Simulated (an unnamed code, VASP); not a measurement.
# What r²SCAN cost for PtGeBr6

The system is a crystal of composition PtGeBr6. A relaxation of cell and atoms at the r²SCAN+rVV10 level (8 atoms, 4×4×4 k mesh) took 74 s in the unnamed code, on 4 threads of an Arm Neoverse V2.

Starting cell: 8 atoms, space group R-3, edges of 6.961 Å, angles of 110°, 31.77 Å³ per atom. Relaxation of cell and atoms, run with the unnamed code. Settings: plane waves to 500 eV with PAW; a 4×4×4 k mesh; no spin polarisation. r²SCAN+rVV10 took 74 s on 4 threads of an Arm Neoverse V2. Result: relaxed volume 30.37 Å³/atom, gap 1.10 eV.

The cell is the same as at the start above. Single point with forces, stress and fields on a grid, run with VASP 6.6.1. Settings: plane waves to 500 eV with PAW (Br, Ge_d, Pt); a 4×4×4 k mesh; no spin polarisation; PBEsol with 1 MPI rank on an Intel Xeon Platinum 8481C (Sapphire Rapids). Result: gap 0.72 eV, pressure 0.0 GPa, largest force 0.015 eV/Å.

A busy host probably lengthened the run of PBEsol.

The r²SCAN+rVV10 run was launched with `dft run input.yaml --threads 4 --pin off --max-ram 4608MiB --backend cpu --events-out ev --progress --plain --runs-dir out`.

Each time is the wall time of a single run on a host shared with other jobs, which makes it rough. The unnamed code was a development build of December 2026, and later builds may differ in speed. Gaps are read on the k mesh, which can miss the band edges. The results hold for the settings shown, and need not be converged.
